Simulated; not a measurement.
# What r²SCAN and PBE0 cost for CH4BO

CH4BO (SMILES C[B+]O) has 7 atoms, and is taken here with a charge of +1 and with spin multiplicity 3, which need not be its ground state. A run at the PBE0/def2-TZVPD level (150 basis functions) finished in 37 s, on 2 threads of an AMD EPYC (Zen 3).

Neighbour distances: B–O 1.24 Å, B–C 1.49 Å, O–H 0.96 Å, C–H 1.10 Å. Single point, run with an electronic-structure code. Settings: def2-TZVPD (150 functions); unrestricted. PBE0 took 37 s on 2 threads of an AMD EPYC (Zen 3). Result: energy −139.91259 hartree.

Another geometry was used too. Neighbour distances: B–O 1.21 Å, B–C 1.50 Å, O–H 0.96 Å, C–H 1.09 Å. Single point, run with an electronic-structure code. Settings: def2-SVP (62 functions); unrestricted; no search from other starts. r²SCAN-D4 took 14 s on 2 threads of an AMD EPYC (Zen 3). Result: energy −139.82927 hartree.

The PBE0/def2-TZVPD run was launched with `dft run input.yaml --threads 2 --pin off --max-ram 4350MiB --events-out events.jsonl --progress --plain --runs-dir runs`.

Times are wall-clock times, each measured once on a shared host, where other jobs can slow it. The times of the program are those of a development build of December 2026. Unless noted, its times include a search for a lower state from other starts. The results hold for the settings shown, and need not be converged.
